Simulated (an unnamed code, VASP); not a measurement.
Al2BP3 at 4 levels of theory: results, times and hardware

The system is a crystal of composition Al2BP3. A run at the HSE06 level (6 atoms, 6×6×2 k mesh) needed 75 s in the unnamed code, on 4 threads of an AMD EPYC 7R43 (Zen 3).

Cell: 6 atoms, space group P3m1, edges of 3.657, 3.657 and 9.136 Å, angles of 90°, 90° and 120°, 17.63 Å³ per atom. Single points with forces, stress and bands on a path, computed with the unnamed code. Settings: no spin polarisation. Each one ran with 4 threads of an AMD EPYC 7R43 (Zen 3).

Method  Basis        k mesh   Gap (eV)  Pressure (GPa)  Largest force (eV/Å)  Wall time  Notes
PBE     PAW, 420 eV  12×12×4  1.07      1.2             0.135                 5.0 s
r²SCAN  PAW, 500 eV  12×12×4  1.36      0.0             0.005                 8.4 s
HSE06   PAW, 420 eV  6×6×2    1.74      −0.6            0.123                 75 s       also fields on a grid
PBE0    PAW, 420 eV  6×6×2    2.42      −0.7            0.120                 68 s       also fields on a grid

No ratio to PBE is drawn for r²SCAN, HSE06 or PBE0, since the runs differ in settings.

Starting cell: 6 atoms, space group P3m1, edges of 3.668, 3.668 and 9.182 Å, angles of 90°, 90° and 120°, 17.84 Å³ per atom. Relaxation of cell and atoms, computed with VASP 6.6.1. Settings: plane waves to 600 eV with PAW (Al, B, P); a 12×12×4 k mesh; no spin polarisation. r²SCAN result: relaxed volume 17.58 Å³/atom, gap 1.35 eV.

The HSE06 run was launched with:
    dft run input.yaml --threads 4 --pin off --max-ram 6451MiB --backend cpu --events-out ev --progress --plain --runs-dir out

Each time is the wall time of a single run on a shared host, where other jobs can slow it. The unnamed code was a development build of December 2026, and later builds may differ in speed. Gaps are read on the k mesh, which can miss the band edges. Results belong to these settings; their convergence is not shown here.
